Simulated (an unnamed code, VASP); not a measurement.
What HSE06 cost for Be15Se5S10

The system is an interface cell of composition Be15Se5S10. A run at the HSE06 level (30 atoms, 4×4×1 k mesh) finished in 10 s in the unnamed code, on one NVIDIA GB200 GPU and 8 threads of an Arm Neoverse V2.

Cell: 30 atoms, edges of 3.421, 3.421 and 43.092 Å, angles of 90°, 90° and 120°. Single points with forces, populations and analysis of states, computed with the unnamed code. Settings: a 4×4×1 k mesh; no spin polarisation. Each one ran with one NVIDIA GB200 GPU and 8 threads of an Arm Neoverse V2.

Method  Basis        Gap (eV)  Largest force (eV/Å)  Wall time
r²SCAN  PAW, 500 eV  2.31      0.075                 2.0 s
HSE06   PAW, 420 eV  2.74      0.068                 10 s

No cost ratio is given, since the runs differ in settings.

The cell is the same as above. Single points with forces and stress, computed with VASP 6.6.1. Settings: no spin polarisation. Each run used 1 MPI rank on a virtual AMD Turin.

Method  Basis                    k mesh  Gap (eV)  Largest force (eV/Å)
PBEsol  PAW (Be, S, Se), 520 eV  6×6×1   1.74      0.017
r²SCAN  PAW (Be, S, Se), 580 eV  4×4×1   2.31      0.064

The HSE06 run was launched with:
    dft run in.yaml --threads 8 --pin off --max-ram 118750MiB --runs-dir r --events-out ev --progress --plain --backend cuda --devices 0, --max-vram 170GiB

Times are wall-clock times, each measured once on a shared host, where other jobs can slow it. Other jobs may have used the GPU too. The times of the unnamed code are those of a development build of December 2026. Gaps lie between the cell's highest filled and lowest empty level on the k mesh. Results belong to these settings; their convergence is not shown here.
